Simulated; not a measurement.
# The cost of calculations on AlPH5Cl

AlPH5Cl has 8 atoms, and is taken here as neutral and with spin multiplicity 1. A geometry optimisation at the PBE0-D4/def2-SVP level (79 basis functions) took 26 s, on 1 thread of an Arm Neoverse V2. Every run below took under a minute.

Neighbour distances at the start: Al–P 2.30 Å, Cl–H 1.33 Å, P–H 1.42 to 1.43 Å, Al–H 1.58 to 1.59 Å. No bond of normal length joins AlPH4 and HCl, which come within 2.62 Å. Geometry optimisation, run with an electronic-structure code. Settings: def2-SVP (79 functions). PBE0-D4 took 26 s on 1 thread of an Arm Neoverse V2. Result: energy −1046.25941 hartree, dipole 0.87 D.

Neighbour distances at the start: Al–P 2.30 Å, Cl–H 1.34 Å, P–H 1.44 Å, Al–H 1.60 Å. No bond of normal length joins AlPH4 and HCl, which come within 2.62 Å. Geometry optimisation, computed with an electronic-structure code. Settings: def2-SVP (79 functions). revPBE-D4 took 52 s on 2 threads of an Intel Xeon Platinum 8259CL (Cascade Lake). Result: energy −1046.51918 hartree, dipole 4.55 D.

The PBE0-D4 run was launched with `dft run input.yaml --threads 1 --pin off --max-ram 2048MiB --backend cpu --events-out ev --progress --plain --runs-dir out`.

Times are wall-clock times, each measured once on a host shared with other jobs, which makes it rough. The times of the program are those of a development build of December 2026. Unless noted, its times include a search for a lower state from other starts. The results hold for the settings shown, and need not be converged.
